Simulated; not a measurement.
# What PBE and PBE0 cost for B13

B13 has 13 atoms, and is taken here with a charge of −1 and with spin multiplicity 3, which need not be its ground state. A run at the PBE0-D4/def2-TZVP level (403 basis functions) needed 53 s, on 4 threads of an Arm Neoverse V1. Every run below took under a minute.

Neighbour distances: B–B 1.55 to 1.92 Å. Single points, run with an electronic-structure code. Settings: def2-TZVP (403 functions); unrestricted; no search from other starts. Hardware for each run: 4 threads of an Arm Neoverse V1.

| Method | Energy (hartree) | Wall time | Notes |
| --- | --- | --- | --- |
| PBE-D4 | −322.52489 | 17 s | started from an earlier run |
| r²SCAN-D4 | −322.80774 | 34 s | started from an earlier run |
| PBE0-D4 | −322.56162 | 53 s |  |

No ratio to PBE-D4 is drawn for r²SCAN-D4 or PBE0-D4, because of different settings or a start from an earlier run.

The PBE0-D4 run was launched with `dft run in.yaml --threads 4 --pin off --events-out ev --progress --plain --max-ram 6963MiB`.

Times are wall-clock times, each measured once on a host shared with other jobs, which makes it rough. The program was a development build of December 2026, and later builds may differ in speed. The results hold for the settings shown, and need not be converged.
